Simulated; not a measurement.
# C2H7ISn at 8 levels of theory: results, times and hardware

C2H7ISn has 11 atoms, and is taken here as neutral and with spin multiplicity 1. A run at the CCSD(T)/def2-TZVP level (204 basis functions) took 4.8 min, on 4 threads of an Intel Xeon at 2.5 GHz, building on an earlier run.

Neighbour distances: Sn–I 2.73 Å, Sn–C 2.15 Å, Sn–H 1.72 Å, C–H 1.10 Å. Single points, run with an electronic-structure code. Settings: no search from other starts. Each one ran with 4 threads of an Intel Xeon at 2.5 GHz.

| Method | Basis | Energy (hartree) | Correlation energy (hartree) | HOMO–LUMO gap (eV) | Wall time | Notes |
| --- | --- | --- | --- | --- | --- | --- |
| PBE-D4 | def2-TZVP (204 functions) | −592.38008 | – | 4.40 | 7.1 s | core potential; started from an earlier run |
| r²SCAN-D4 | def2-TZVP (204 functions) | −592.65646 | – | 4.93 | 12 s | core potential; started from an earlier run |
| HF | STO-3G (71 functions) | −12892.98594 | – | 14.49 | 4.2 s |  |
| B3LYP-D4 | def2-TZVP (204 functions) | −592.70046 | – | 5.84 | 13 s | core potential; started from an earlier run |
| ωB97M-V | def2-TZVP (204 functions) | −592.38432 | – | 10.21 | 29 s | core potential; started from an earlier run |
| ωB97X-V | def2-TZVP (204 functions) | −592.45813 | – | 10.54 | 22 s | core potential; started from an earlier run |
| RPA@PBE | def2-TZVP (204 functions) | −591.52156 | −1.66998 | – | 22 s | 10 frozen orbitals; core potential; started from an earlier run |
| CCSD(T) | def2-TZVP (204 functions) | −591.10131 | −1.20060 | – | 4.8 min | 10 frozen orbitals; core potential; started from an earlier run |

No ratio to PBE-D4/def2-TZVP is drawn for the higher levels, because of a start from an earlier run.

The CCSD(T)/def2-TZVP run was launched with `dft run in.yaml --threads 4 --pin off --events-out ev --progress --plain --max-ram 4787MiB`.

Each time is the wall time of a single run on a host shared with other jobs, which makes it rough. The times of the program are those of a development build of December 2026. Results belong to these settings; their convergence is not shown here.
